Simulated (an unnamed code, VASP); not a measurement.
# Al33N31: PBEsol and HSE06

The system is a supercell of composition Al33N31 with a charge of −2 per cell. A run at the HSE06 level (64 atoms, 1×1×1 shifted k mesh) needed 1.8 min in the unnamed code, on 7 threads of an Arm Neoverse V2.

Cell: 64 atoms, edges of 8.755 Å, angles of 90°, 10.49 Å³ per atom. Single point with forces, populations and analysis of states, run with the unnamed code. Settings: plane waves to 420 eV with PAW; a 1×1×1 shifted k mesh; no spin polarisation; symmetry off. HSE06 took 1.8 min on 7 threads of an Arm Neoverse V2. Result: gap 1.52 eV, largest force 0.291 eV/Å.

The cell is the same as above. Single point with forces and stress, computed with VASP 6.6.1. Settings: plane waves to 520 eV with PAW (Al, N); a 1×1×1 shifted k mesh; no spin polarisation; symmetry off. PBEsol result: largest force 0.038 eV/Å.

The HSE06 run was launched with `dft run in.yaml --threads 7 --pin off --max-ram 13300MiB --runs-dir r --events-out ev --progress --plain`.

Each time is the wall time of a single run on a shared host, where other jobs can slow it. The times of the unnamed code are those of a development build of December 2026. Gaps lie between the cell's highest filled and lowest empty level on the k mesh. The 1×1×1 mesh is coarse, and a denser one would cost more. Results belong to these settings; their convergence is not shown here.
